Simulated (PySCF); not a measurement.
# C6H7NOSi at 2 levels of theory: results, times and hardware

C6H7NOSi (SMILES C#C[SiH2]C(=CC#N)OC) has 16 atoms, and is taken here as neutral and with spin multiplicity 1. A run at the B3LYP/def2-SVP level (165 basis functions) finished in 9.9 s in PySCF, on 1 thread of an Arm Neoverse V2. Every run below took under a minute.

Neighbour distances include: Si–C 1.85 to 1.91 Å, C–O 1.35 to 1.41 Å, C–N 1.15 Å, C–C 1.20 to 1.40 Å. NMR calculation, computed with PySCF 2.14.0 (with in-house routines). Settings: pcSseg-1 (195 functions); density fitting; continuum solvent, tetrahydrofuran. mPW1PW91 took 23 s on 1 thread of an Arm Neoverse V2. Result: mean C shielding 77.5 ppm, mean H shielding 27.58 ppm, HOMO–LUMO gap 6.09 eV.

The geometry is the same as above. Single point, run with PySCF 2.14.0 (with in-house routines). Settings: def2-SVP (165 functions); density fitting; continuum solvent, tetrahydrofuran. B3LYP took 9.9 s on 1 thread of an Arm Neoverse V2. Result: energy −651.87537 hartree, HOMO–LUMO gap 5.68 eV, dipole 5.88 D.

Times are wall-clock times, each measured once on a shared host, where other jobs can slow it. The results hold for the settings shown, and need not be converged.
